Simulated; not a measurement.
# The cost of calculations on Sr3CdS4

The system is a crystal of composition Sr3CdS4. A run at the r²SCAN level (8 atoms, 6×6×6 k mesh) needed 22 s, on 2 threads of an Arm Neoverse V2. Every run below took under a minute.

Cell: 8 atoms, space group I4/mmm, edges of 7.201 Å, angles of 131.2°, 131.2° and 71.5°, 25.86 Å³ per atom. Single points with forces, stress and bands on a path, computed with an electronic-structure code. Settings: a 6×6×6 k mesh; no spin polarisation. Hardware for each run: 2 threads of an Arm Neoverse V2.

| Method | Basis | Gap (eV) | Pressure (GPa) | Largest force (eV/Å) | Wall time |
| --- | --- | --- | --- | --- | --- |
| PBE | PAW, 420 eV | 1.60 | 0.6 | 0.053 | 9.4 s |
| r²SCAN | PAW, 500 eV | 2.08 | 0.0 | 0.005 | 22 s |

No cost ratio is given, since the runs differ in settings.

The r²SCAN run was launched with `dft run input.yaml --threads 2 --pin off --max-ram 3686MiB --backend cpu --events-out ev --progress --plain --runs-dir out`.

Times are wall-clock times, each measured once on a host shared with other jobs, which makes it rough. The times of the program are those of a development build of December 2026. Gaps are read on the k mesh, which can miss the band edges. Results belong to these settings; their convergence is not shown here.
